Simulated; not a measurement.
# Timings for Zn2SeO: PBE, HSE06 and more

The system is a crystal of composition Zn2SeO. A run at the HSE06 level (4 atoms, 6×6×2 k mesh) finished in 37 s, on 4 threads of an Arm Neoverse N1.

Cell: 4 atoms, space group P3m1, edges of 3.625, 3.625 and 5.941 Å, angles of 90°, 90° and 120°, 16.90 Å³ per atom. Single points with forces and stress, run with an electronic-structure code. Settings: no spin polarisation.
- PBE (plane waves to 420 eV with PAW; 6×6×4 mesh): 2.4 s on 4 threads of an Arm Neoverse N1; no gap, pressure 3.5 GPa, largest force 0.144 eV/Å
- r²SCAN (plane waves to 500 eV with PAW; 6×6×4 mesh): 3.4 s on 2 threads of an Intel Xeon 6975P-C (Granite Rapids); no gap, pressure 0.0 GPa, largest force 0.027 eV/Å
- HSE06 (plane waves to 420 eV with PAW; 6×6×2 mesh): 37 s on 4 threads of an Arm Neoverse N1; no gap, pressure 1.3 GPa, largest force 0.069 eV/Å

No ratio to PBE is drawn for r²SCAN or HSE06, since the runs differ in hardware or settings.

Starting cell: 12 atoms, space group P3m1, edges of 5.891, 6.266 and 6.266 Å, angles of 120°, 90° and 90°, 16.69 Å³ per atom. Relaxation of cell and atoms, run with an electronic-structure code. Settings: plane waves to 500 eV with PAW; a 6×6×6 k mesh; no spin polarisation. r²SCAN took 11 min on 2 threads of an Intel Xeon at 2.5 GHz (Skylake/Cascade Lake). Result: relaxed volume 16.90 Å³/atom, no gap.

The HSE06 run was launched with `dft run input.yaml --threads 4 --pin off --max-ram 3686MiB --backend cpu --events-out ev --progress --plain --runs-dir out`.

Times are wall-clock times, each measured once on a shared host, where other jobs can slow it. The program was a development build of December 2026, and later builds may differ in speed. The 6×6×2 mesh is coarse, and a denser one would cost more. The results hold for the settings shown, and need not be converged.
